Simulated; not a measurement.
# How long does CCSD(T) take for B2Sb2?

B2Sb2 has 4 atoms, and is taken here as neutral and with spin multiplicity 5, which need not be its ground state. A run at the CCSD(T)/def2-TZVPP level (162 basis functions) needed 3.2 min, on 4 threads of an Arm Neoverse V2, building on an earlier run. Every run below took under five minutes.

Neighbour distances: Sb–Sb 3.03 Å, B–Sb 2.10 to 2.55 Å, B–B 1.58 Å. Single points, computed with an electronic-structure code. Settings: unrestricted; no search from other starts; core potential; started from an earlier run. Each one ran with 4 threads of an Arm Neoverse V2.

| Method | Basis | Energy (hartree) | Correlation energy (hartree) | Wall time | Notes |
| --- | --- | --- | --- | --- | --- |
| PBE-D4 | def2-TZVP (162 functions) | −529.98360 | – | 2.8 s |  |
| r²SCAN-D4 | def2-TZVP (162 functions) | −530.22211 | – | 13 s |  |
| HSE06-D4 | def2-TZVP (162 functions) | −530.00066 | – | 8.5 s |  |
| PBE0-D4 | def2-TZVP (162 functions) | −530.00673 | – | 7.5 s |  |
| B2PLYP | def2-TZVP (162 functions) | −529.58471 | – | 8.0 s | 10 frozen orbitals |
| MP2 | def2-TZVP (162 functions) | −528.57048 | −0.80156 | 3.5 s | 10 frozen orbitals |
| CCSD(T) | def2-TZVPP (162 functions) | −528.59871 | −0.82979 | 3.2 min | 10 frozen orbitals |

No ratio to PBE-D4/def2-TZVP is drawn for the higher levels, because of different settings or a start from an earlier run. ⟨S²⟩ of the unrestricted determinant reaches 6.17, against 6.00 for a pure spin state.

The CCSD(T)/def2-TZVPP run was launched with `dft run in.yaml --threads 4 --pin off --events-out ev --progress --plain --max-ram 4787MiB`.

Times are wall-clock times, each measured once on a host shared with other jobs, which makes it rough. The times of the program are those of a development build of December 2026. The results hold for the settings shown, and need not be converged.
